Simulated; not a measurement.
# Timings for CH5OS: PBE, CCSD(T) and more

CH5OS has 8 atoms, and is taken here with a charge of +1 and with spin multiplicity 1. A run at the CCSD(T)/def2-TZVPP level (174 basis functions) finished in 28 s, on 2 threads of an Intel Xeon Platinum 8375C (Ice Lake).

Neighbour distances: S–O 1.80 Å, C–S 1.76 Å, O–H 0.97 Å, C–H 1.09 to 1.10 Å. Single points, computed with an electronic-structure code. Settings: def2-TZVPP (174 functions). Hardware for each run: 2 threads of an Intel Xeon Platinum 8375C (Ice Lake).

| Method | Energy (hartree) | Correlation energy (hartree) | HOMO–LUMO gap (eV) | Wall time | Notes |
| --- | --- | --- | --- | --- | --- |
| PBE-D4 | −513.95894 | – | – | 1.8 s |  |
| r²SCAN-D4 | −514.16972 | – | – | 2.9 s |  |
| B3LYP-D4 | −514.28975 | – | – | 2.5 s |  |
| PBE0-D4 | −513.99549 | – | 5.11 | 2.5 s |  |
| ωB97M-V | −514.18851 | – | – | 7.0 s |  |
| CCSD(T) | −513.57226 | −0.64919 | – | 28 s | 7 frozen orbitals |

On like hardware and at like settings, r²SCAN-D4 took about 1.6 times as long as PBE-D4, ωB97M-V about 4.0 times and CCSD(T) about 16 times.

The CCSD(T) run was launched with `dft run in.yaml --threads 2 --pin off --events-out ev --progress --plain --max-ram 4352MiB`.

Each time is the wall time of a single run on a shared host, where other jobs can slow it. The times of the program are those of a development build of December 2026. Unless noted, its times include a search for a lower state from other starts. Results belong to these settings; their convergence is not shown here.
